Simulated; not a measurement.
# How long does r²SCAN take for C5H6N2O2?

C5H6N2O2 (SMILES O=COCc1ncc[nH]1) has 15 atoms, and is taken here as neutral and with spin multiplicity 1. A run at the r²SCAN-D4/def2-SVP level (156 basis functions) needed 2.2 s, on 4 threads of an Arm Neoverse V1. Every run below took under ten seconds.

Neighbour distances include: C–O 1.19 to 1.43 Å, C–N 1.31 to 1.37 Å, C–C 1.36 to 1.49 Å, N–H 1.01 Å. Single points, computed with an electronic-structure code. Each one ran with 4 threads of an Arm Neoverse V1.

| Method | Basis | Energy (hartree) | Wall time | Notes |
| --- | --- | --- | --- | --- |
| r²SCAN-D4 | def2-SVP (156 functions) | −453.51484 | 2.2 s | no search from other starts |
| HF | STO-3G (51 functions) | −445.64000 | 0.24 s |  |

No ratio is drawn from the two times, since the runs differ in settings.

The r²SCAN-D4/def2-SVP run was launched with `dft run input.yaml --threads 4 --pin off --max-ram 7830MiB --events-out events.jsonl --progress --plain --runs-dir runs`.

Times are wall-clock times, each measured once on a host shared with other jobs, which makes it rough. The program was a development build of December 2026, and later builds may differ in speed. Unless noted, its times include a search for a lower state from other starts. The results hold for the settings shown, and need not be converged.
